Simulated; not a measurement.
The cost of calculations on C2H6GaI

C2H6GaI has 10 atoms, and is taken here as neutral and with spin multiplicity 3, which need not be its ground state. A run at the PBE0-D4/def2-TZVP level (196 basis functions) finished in 10 s, on 4 threads of an Arm Neoverse V1. Every run below took under a minute.

Neighbour distances: Ga–I 2.53 Å, Ga–C 1.96 Å, C–H 1.10 Å. Single points, run with an electronic-structure code. Settings: def2-TZVP (196 functions); unrestricted; no search from other starts; core potential. Hardware for each run: 4 threads of an Arm Neoverse V1.

Method     Energy (hartree)  Wall time  Notes
PBE-D4     −2301.90946       4.6 s      started from an earlier run
r²SCAN-D4  −2302.37831       11 s       started from an earlier run
PBE0-D4    −2301.97957       10 s

No ratio to PBE-D4 is drawn for r²SCAN-D4 or PBE0-D4, because of different settings or a start from an earlier run.

The PBE0-D4 run was launched with:
    dft run in.yaml --threads 4 --pin off --events-out ev --progress --plain --max-ram 3916MiB

Times are wall-clock times, each measured once on a host shared with other jobs, which makes it rough. The times of the program are those of a development build of December 2026. Results belong to these settings; their convergence is not shown here.
